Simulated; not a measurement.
# LaAuSb: results and run times by method

The system is a crystal of composition LaAuSb. A relaxation of cell and atoms at the r²SCAN level (12 atoms, 9×9×2 k mesh) finished in 3.3 min, on 4 threads of an Arm Neoverse V1. Every run below took under five minutes.

Starting cell: 12 atoms, space group P6_3/mmc, edges of 4.709, 4.709 and 17.070 Å, angles of 90°, 90° and 120°, 27.32 Å³ per atom. Relaxations of cell and atoms, computed with an electronic-structure code. Settings: a 9×9×2 k mesh; no spin polarisation. Each one ran with 4 threads of an Arm Neoverse V1.

| Method | Basis | Relaxed volume (Å³/atom) | Gap (eV) | Wall time |
| --- | --- | --- | --- | --- |
| PBE-D3(BJ) | PAW, 420 eV | 26.07 | none | 2.3 min |
| PBEsol | PAW, 420 eV | 25.92 | none | 2.3 min |
| r²SCAN | PAW, 500 eV | 27.14 | 0.19 | 3.3 min |

No ratio to PBE-D3(BJ) is drawn for r²SCAN, since the runs differ in settings.

The r²SCAN run was launched with `dft run input.yaml --threads 4 --pin off --max-ram 10240MiB --backend cpu --events-out ev --progress --plain --runs-dir out`.

Times are wall-clock times, each measured once on a shared host, where other jobs can slow it. The program was a development build of December 2026, and later builds may differ in speed. Gaps are read on the k mesh, which can miss the band edges. The results hold for the settings shown, and need not be converged.
